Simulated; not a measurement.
# What LDA and CCSD(T) cost for C2H4FN

C2H4FN (SMILES CC(=N)F) has 8 atoms, and is taken here as neutral and with spin multiplicity 1. A run at the CCSD(T)/def2-TZVPP level (180 basis functions) finished in 59 s, on 2 threads of an Arm Neoverse V1. Every run below took under five minutes.

Neighbour distances include: C–F 1.34 Å, C–N 1.25 Å, C–C 1.49 Å, N–H 1.02 Å. Single points, run with an electronic-structure code. Each one ran with 2 threads of an Arm Neoverse V1.

| Method | Basis | Energy (hartree) | Correlation energy (hartree) | HOMO–LUMO gap (eV) | Dipole (D) | Wall time | Notes |
| --- | --- | --- | --- | --- | --- | --- | --- |
| LDA | def2-TZVPP (180 functions) | −231.49401 | – | 5.78 | – | 1.1 s |  |
| BLYP-D4 | def2-TZVPP (180 functions) | −233.25698 | – | 5.90 | – | 1.9 s |  |
| B97M-V | def2-TZVPP (180 functions) | −233.26213 | – | 6.80 | – | 9.0 s |  |
| r²SCAN-D4 | def2-TZVPP (180 functions) | −233.18759 | – | 6.50 | 3.35 | 4.4 s | also forces |
| BHLYP-D4 | def2-TZVPP (180 functions) | −233.18991 | – | 11.43 | – | 2.6 s |  |
| HSE06-D4 | def2-TZVPP (180 functions) | −233.04296 | – | 7.85 | – | 2.6 s |  |
| PBE0-D4 | def2-TZVPP (180 functions) | −233.05456 | – | 8.65 | – | 2.3 s |  |
| PBE-QIDH | def2-TZVPP (180 functions) | −233.01722 | – | – | – | 4.4 s | 4 frozen orbitals |
| MP2 | def2-QZVPP (348 functions) | −232.89505 | −0.84052 | – | – | 17 s | 4 frozen orbitals |
| RPA@PBE | def2-TZVPP (180 functions) | −233.22983 | −1.23066 | – | – | 4.4 s | 4 frozen orbitals |
| CCSD(T) | def2-TZVPP (180 functions) | −232.87744 | −0.83352 | – | – | 59 s | 4 frozen orbitals |

On like hardware and at like settings, PBE-QIDH/def2-TZVPP took about 4.2 times as long as LDA/def2-TZVPP, RPA@PBE/def2-TZVPP about 4.2 times and CCSD(T)/def2-TZVPP about 56 times. No ratio to LDA/def2-TZVPP is drawn for r²SCAN-D4/def2-TZVPP or MP2/def2-QZVPP, since the runs differ in settings.

The CCSD(T)/def2-TZVPP run was launched with `dft run in.yaml --threads 2 --pin off --events-out ev --progress --plain --max-ram 4352MiB`.

Times are wall-clock times, each measured once on a host shared with other jobs, which makes it rough. The times of the program are those of a development build of December 2026. Unless noted, its times include a search for a lower state from other starts. The results hold for the settings shown, and need not be converged.
